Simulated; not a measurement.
SiO2 at 11 levels of theory: results, times and hardware

SiO2 has 3 atoms, and is taken here with a charge of +1 and with spin multiplicity 4, which need not be its ground state. A run at the B2PLYP/def2-QZVPP level (184 basis functions) took 49 s, on 1 thread of an Arm Neoverse V2. Every run below took under five minutes.

Neighbour distances: Si–O 1.58 Å. Single points, computed with an electronic-structure code.

Method   Basis                       Energy (hartree)  Correlation energy (hartree)  Wall time  Hardware                         Notes
BLYP     def2-QZVPP (184 functions)  −439.54146        –                             24 s       1 thread, Arm Neoverse V2        unrestricted
PBE      def2-QZVPP (184 functions)  −439.23916        –                             21 s       1 thread, Arm Neoverse V2        unrestricted
B97M-V   def2-QZVPP (184 functions)  −439.40929        –                             1.8 min    1 thread, Arm Neoverse V2        unrestricted
r²SCAN   def2-QZVPP (184 functions)  −439.43660        –                             79 s       1 thread, Arm Neoverse V2        unrestricted
HF       def2-QZVPP (184 functions)  −438.35004        –                             29 s       1 thread, Arm Neoverse V2        unrestricted
B3LYP    def2-QZVPP (184 functions)  −439.54422        –                             28 s       1 thread, Arm Neoverse V2        unrestricted
PBE0     def2-QZVPP (184 functions)  −439.24417        –                             27 s       1 thread, Arm Neoverse V2        unrestricted
ωB97M-V  def2-QZVPP (184 functions)  −439.46872        –                             84 s       1 thread, Arm Neoverse V2        unrestricted
B2PLYP   def2-QZVPP (184 functions)  −439.32285        –                             49 s       1 thread, Arm Neoverse V2        7 frozen orbitals; unrestricted
RPA@PBE  cc-pVDZ (46 functions)      −438.79398        −0.70547                      2.2 s      1 thread, AMD EPYC 9R45 (Zen 5)  7 frozen orbitals; unrestricted
CCSD(T)  cc-pVDZ (46 functions)      −438.61052        −0.38223                      3.2 s      1 thread, AMD EPYC 9R45 (Zen 5)  no frozen orbitals; restricted open-shell; density fitting

No ratio to PBE/def2-QZVPP is drawn for the higher levels, because of different hardware or settings or searches for a lower state. The T1 diagnostic reaches 0.063, so coupled cluster is less dependable here than usual.

The B2PLYP/def2-QZVPP run was launched with:
    dft run in.yaml --threads 1 --pin off --events-out ev --progress --plain --max-ram 2393MiB

Times are wall-clock times, each measured once on a host shared with other jobs, which makes it rough. The times of the program are those of a development build of December 2026. Unless noted, its times include a search for a lower state from other starts. The results hold for the settings shown, and need not be converged.
